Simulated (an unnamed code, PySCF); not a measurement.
# CH3NSiTe: results and run times by method

CH3NSiTe (SMILES C1=N[SiH2][Te]1) has 7 atoms, and is taken here as neutral and with spin multiplicity 1. A run at the CCSD(T)/def2-TZVPP level (196 basis functions) finished in 32 s in the unnamed code, on 2 threads of an Intel Xeon 6975P-C (Granite Rapids).

Neighbour distances include: Si–Te 2.51 Å, C–Te 2.18 Å, Si–N 1.76 Å, C–N 1.26 Å. Single points, run with the unnamed code. Settings: core potential. Each run used 2 threads of an Intel Xeon 6975P-C (Granite Rapids).

| Method | Basis | Energy (hartree) | Correlation energy (hartree) | HOMO–LUMO gap (eV) | Dipole (D) | Wall time | Notes |
| --- | --- | --- | --- | --- | --- | --- | --- |
| BLYP-D4 | def2-TZVPP (196 functions) | −652.15147 | – | 3.06 | – | 1.3 s |  |
| revPBE-D4 | def2-TZVPP (196 functions) | −652.20027 | – | 3.16 | – | 1.2 s |  |
| B97M-V | def2-TZVPP (196 functions) | −652.12373 | – | 3.49 | – | 4.8 s |  |
| r²SCAN-D4 | def2-TZVPP (196 functions) | −652.24574 | – | 3.53 | 0.61 | 2.9 s | also forces |
| HSE06-D4 | def2-TZVPP (196 functions) | −651.98874 | – | 4.14 | – | 2.2 s |  |
| LC-ωPBE | def2-TZVPP (196 functions) | −652.08401 | – | 9.44 | – | 1.9 s |  |
| PBE0-D4 | def2-TZVPP (196 functions) | −652.00191 | – | 4.90 | – | 1.9 s |  |
| PBE-QIDH | def2-TZVPP (196 functions) | −651.73060 | – | – | – | 4.0 s | 11 frozen orbitals |
| MP2 | def2-QZVPP (356 functions) | −651.17666 | −1.12864 | – | – | 13 s | 11 frozen orbitals |
| RPA@PBE | def2-TZVPP (196 functions) | −651.34197 | −1.36527 | – | – | 4.3 s | 11 frozen orbitals |
| CCSD(T) | def2-TZVPP (196 functions) | −650.99913 | −0.96606 | – | – | 32 s | 11 frozen orbitals |

On like hardware and at like settings, PBE-QIDH/def2-TZVPP took about 3.0 times as long as BLYP-D4/def2-TZVPP, RPA@PBE/def2-TZVPP about 3.3 times and CCSD(T)/def2-TZVPP about 25 times. No ratio to BLYP-D4/def2-TZVPP is drawn for r²SCAN-D4/def2-TZVPP or MP2/def2-QZVPP, since the runs differ in settings.

Neighbour distances include: Si–Te 2.51 Å, C–Te 2.18 Å, Si–N 1.76 Å, C–N 1.26 Å. Single points, run with PySCF 2.14.0. Each run used 1 thread of an Intel Xeon at 2.7 GHz.

| Method | Basis | Energy (hartree) | Correlation energy (hartree) | HOMO–LUMO gap (eV) | Dipole (D) | Notes |
| --- | --- | --- | --- | --- | --- | --- |
| PBE | STO-3G (49 functions) | −6927.94059 | – | 3.68 | 1.53 | also forces |
| HF | def2-SVP (87 functions) | −649.80164 | – | 10.38 | 0.95 | core potential; also forces |
| PBE0 | def2-SVP (87 functions) | −651.77055 | – | 4.95 | 0.80 | core potential; also forces |
| CCSD(T) | def2-SVPD (123 functions) | −650.39744 | −0.58362 | – | – | 11 frozen orbitals; core potential |

The CCSD(T)/def2-TZVPP run was launched with `dft run in.yaml --threads 2 --pin off --events-out ev --progress --plain --max-ram 4352MiB`.

Each time is the wall time of a single run on a host shared with other jobs, which makes it rough. The times of the unnamed code are those of a development build of December 2026. Unless noted, its times include a search for a lower state from other starts. Results belong to these settings; their convergence is not shown here.
